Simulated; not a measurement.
What PBE and CCSD(T) cost for CHBOS

CHBOS has 5 atoms, and is taken here as neutral and with spin multiplicity 1. A run at the CCSD(T)/def2-TZVPP level (149 basis functions) finished in 16 s, on 2 threads of an Arm Neoverse V2. Every run below took under five minutes.

Neighbour distances: S–O 1.64 Å, C–S 1.53 Å, B–C 1.49 Å, O–H 0.97 Å. Single points, computed with an electronic-structure code. Settings: def2-TZVPP (149 functions). Each one ran with 2 threads of an Arm Neoverse V2.

Method     Energy (hartree)  Correlation energy (hartree)  HOMO–LUMO gap (eV)  Wall time  Notes
PBE-D4     −536.52273        –                             –                   1.4 s
r²SCAN-D4  −536.74408        –                             –                   2.7 s
B3LYP-D4   −536.87245        –                             –                   1.4 s
PBE0-D4    −536.54230        –                             2.55                1.4 s
ωB97M-V    −536.78068        –                             –                   4.8 s
CCSD(T)    −536.09096        −0.70215                      –                   16 s       8 frozen orbitals

At the same numerical settings on the same kind of machine, r²SCAN-D4 took about 1.9 times as long as PBE-D4, ωB97M-V about 3.4 times and CCSD(T) about 11 times.

Neighbour distances at the start: S–O 1.71 Å, C–S 1.58 Å, B–C 1.49 Å, O–H 0.99 Å. Geometry optimisations, computed with an electronic-structure code. Settings: def2-TZVP (136 functions).

Method  Energy (hartree)  Correlation energy (hartree)  Dipole (D)  Wall time  Hardware
HF      −535.39571        –                             3.40        67 s       1 thread, Arm Neoverse N1
MP2     −536.01733        −0.62421                      –           3.3 min    1 thread, Arm Neoverse V1

No ratio is drawn from the two times, since the runs differ in hardware.

The CCSD(T)/def2-TZVPP run was launched with:
    dft run in.yaml --threads 2 --pin off --events-out ev --progress --plain --max-ram 4352MiB

Each time is the wall time of a single run on a shared host, where other jobs can slow it. The times of the program are those of a development build of December 2026. Unless noted, its times include a search for a lower state from other starts. The results hold for the settings shown, and need not be converged.
